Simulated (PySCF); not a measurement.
# C7H9PSi: results and run times by method

C7H9PSi (SMILES C#Cp1c(C)ccc1[SiH3]) has 18 atoms, and is taken here as neutral and with spin multiplicity 1. An NMR calculation at the PBE0/pcSseg-1 level (212 basis functions) took 36 s in PySCF, on 1 thread of an Arm Neoverse V1. Every run below took under a minute.

Neighbour distances include: C–P 1.76 to 1.82 Å, Si–C 1.86 Å, C–C 1.22 to 1.49 Å, Si–H 1.49 to 1.50 Å. NMR calculations, computed with PySCF 2.14.0 (with in-house routines). Settings: pcSseg-1 (212 functions); density fitting. Each run used 1 thread of an Arm Neoverse V1.
- CAM-B3LYP: 50 s; mean C shielding 64.2 ppm, mean H shielding 27.19 ppm, HOMO–LUMO gap 7.50 eV
- PBE0 (continuum solvent, water): 36 s; mean C shielding 67.7 ppm, mean H shielding 26.87 ppm, HOMO–LUMO gap 5.17 eV

No cost ratio is given, since the runs differ in settings.

Each time is the wall time of a single run on a host shared with other jobs, which makes it rough. The results hold for the settings shown, and need not be converged.
